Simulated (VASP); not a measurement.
# Timings for Ti2Te2: PBEsol and r²SCAN

The system is a slab of composition Ti2Te2. A run at the r²SCAN level (4 atoms, 5×5×1 shifted k mesh) needed 17 min in VASP, with 1 MPI rank on an AMD EPYC (Zen 3).

Starting cell: 4 atoms, edges of 3.696, 3.696 and 21.445 Å, angles of 90°, 90° and 120°. Relaxation of the atoms, computed with VASP 6.6.1. Settings: plane waves to 520 eV with PAW (Te, Ti_sv); a 12×12×1 k mesh; no spin polarisation. PBEsol took 27 min with 1 MPI rank on an Intel Xeon Platinum 8259CL (Cascade Lake). Result: no gap.

Another structure of this composition: 4 atoms, edges of 3.874, 3.938 and 21.738 Å, angles of 90°, 90° and 119.4°. Single point with forces and stress, run with VASP 6.6.1. Settings: plane waves to 440 eV with PAW (Te, Ti_sv); a 5×5×1 shifted k mesh; no spin polarisation. r²SCAN took 17 min with 1 MPI rank on an AMD EPYC (Zen 3). Result: gap 0.08 eV, largest force 1.922 eV/Å.

The forces show that the atoms are well away from equilibrium. The time of r²SCAN includes a first step with PBE, which took 4.7 min.

Each step of the r²SCAN run was launched with `mpirun -np 1 vasp_std > vasp.out`.

Times are wall-clock times, each measured once on a host shared with other jobs, which makes it rough. Gaps lie between the cell's highest filled and lowest empty level on the k mesh. The results hold for the settings shown, and need not be converged.
